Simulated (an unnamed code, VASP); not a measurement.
# PbAsP3 at 2 levels of theory: results, times and hardware

The system is a crystal of composition PbAsP3. A relaxation of cell and atoms at the r²SCAN+rVV10 level (5 atoms, 6×6×4 k mesh) finished in 3.2 min in the unnamed code, on 2 threads of an Arm Neoverse V2.

Starting cell: 5 atoms, space group Cm, edges of 3.504, 3.504 and 8.115 Å, angles of 98.5°, 98.5° and 87.3°, 19.49 Å³ per atom. Relaxation of cell and atoms, run with the unnamed code. Settings: plane waves to 500 eV with PAW; a 6×6×4 k mesh; no spin polarisation. r²SCAN+rVV10 took 3.2 min on 2 threads of an Arm Neoverse V2. Result: relaxed volume 20.24 Å³/atom, no gap.

The cell is the same as at the start above. Single point with forces and stress, run with VASP 6.6.1. Settings: plane waves to 500 eV with PAW (As, P, Pb_d); a 6×6×4 k mesh; no spin polarisation; PBEsol, with 1 MPI rank on an AMD EPYC (Zen 5). Result: no gap, pressure 0.1 GPa, largest force 0.032 eV/Å.

The r²SCAN+rVV10 run was launched with `dft run input.yaml --threads 2 --pin off --max-ram 2211MiB --backend cpu --events-out ev --progress --plain --runs-dir out`.

Times are wall-clock times, each measured once on a host shared with other jobs, which makes it rough. The times of the unnamed code are those of a development build of December 2026. The results hold for the settings shown, and need not be converged.
